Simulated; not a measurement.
# Timings for B64N63Cl: PBE, HSE06 and more

The system is a supercell of composition B64N63Cl. A run at the HSE06 level (128 atoms, 1×1×1 shifted k mesh) needed 20 s, on one NVIDIA H100 GPU and 4 threads of an AMD EPYC 7R13 (Zen 3), building on an earlier run. Every run below took under a minute.

Cell: 128 atoms, edges of 9.953, 9.953 and 12.991 Å, angles of 90°, 90° and 120°, 8.71 Å³ per atom. Single points with forces, run with an electronic-structure code. Settings: no spin polarisation. Hardware for each run: one NVIDIA H100 GPU and 4 threads of an AMD EPYC 7R13 (Zen 3).

| Method | Basis | k mesh | Gap (eV) | Largest force (eV/Å) | Wall time | Notes |
| --- | --- | --- | --- | --- | --- | --- |
| PBE | PAW (an earlier set), 420 eV | 2×2×2 shifted | 3.00 | 0.071 | 11 s | started from an earlier run; also populations and analysis of states |
| r²SCAN | PAW (an earlier set), 500 eV | 1×1×1 shifted | 3.44 | 0.245 | 5.7 s |  |
| HSE06 | PAW (an earlier set), 420 eV | 1×1×1 shifted | 4.09 | 0.201 | 20 s | started from an earlier run; also populations and analysis of states |

No ratio to PBE is drawn for r²SCAN or HSE06, since the runs differ in settings.

Each time is the wall time of a single run on a shared host, where other jobs can slow it. Other jobs may have used the GPU too. The times of the program are those of a development build of December 2026. Gaps lie between the cell's highest filled and lowest empty level on the k mesh. The 1×1×1 mesh is coarse, and a denser one would cost more. The results hold for the settings shown, and need not be converged.
